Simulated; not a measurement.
# What PBE and CCSDT(Q) cost for MgGeH2

MgGeH2 has 4 atoms, and is taken here as neutral and with spin multiplicity 5, which need not be its ground state. A run at the CCSDT(Q)/cc-pVTZ level (105 basis functions) took 37 s, on one NVIDIA H100 GPU and 2 threads of an AMD EPYC 7R13 (Zen 3). Every run below took under a minute.

Neighbour distances: Mg–Ge 2.53 Å, Ge–H 1.56 Å, Mg–H 1.70 Å. Single points, run with an electronic-structure code. Settings: cc-pVTZ (105 functions); unrestricted.

| Method | Energy (hartree) | Correlation energy (hartree) | Wall time | Hardware | Notes |
| --- | --- | --- | --- | --- | --- |
| PBE | −2277.64850 | – | 11 s | 1 × NVIDIA H100 + 2 threads, AMD EPYC 7R13 (Zen 3) |  |
| r²SCAN | −2278.05327 | – | 12 s | 1 × NVIDIA H100 + 2 threads, AMD EPYC 7R13 (Zen 3) |  |
| HF | −2275.97771 | – | 7.5 s | 1 thread, AMD EPYC 7R13 (Zen 3) |  |
| B3LYP | −2278.15216 | – | 8.5 s | 1 × NVIDIA H100 + 2 threads, AMD EPYC 7R13 (Zen 3) |  |
| PBE0 | −2277.71503 | – | 6.5 s | 1 × NVIDIA H100 + 2 threads, AMD EPYC 7R13 (Zen 3) |  |
| ωB97M-V | −2277.93062 | – | 11 s | 1 × NVIDIA H100 + 2 threads, AMD EPYC 7R13 (Zen 3) |  |
| B2PLYP | −2277.54327 | – | 7.0 s | 1 × NVIDIA H100 + 2 threads, AMD EPYC 7R13 (Zen 3) | 19 frozen orbitals |
| RPA@PBE | −2276.21962 | −0.29499 | 16 s | 1 × NVIDIA H100 + 2 threads, AMD EPYC 7R13 (Zen 3) | 19 frozen orbitals |
| CCSD(T) | −2276.11385 | −0.13610 | 10 s | 1 × NVIDIA H100 + 2 threads, AMD EPYC 7R13 (Zen 3) | 19 frozen orbitals |
| CCSDT(Q) | −2276.11699 | −0.13924 | 37 s | 1 × NVIDIA H100 + 2 threads, AMD EPYC 7R13 (Zen 3) | 19 frozen orbitals |

No ratio to PBE is drawn for the higher levels, because of searches for a lower state. CCSDT(Q) lies 3.14 millihartree below CCSD(T). The T1 diagnostic reaches 0.079, so coupled cluster is less dependable here than usual.

The CCSDT(Q) run was launched with `dft run in.yaml --threads 2 --pin off --events-out ev --progress --plain --max-ram 16896MiB --backend cuda --devices 0, --max-vram 18GiB`.

Times are wall-clock times, each measured once on a host shared with other jobs, which makes it rough. Other jobs may have used the GPU too. The times of the program are those of a development build of December 2026. Unless noted, its times include a search for a lower state from other starts. The results hold for the settings shown, and need not be converged.
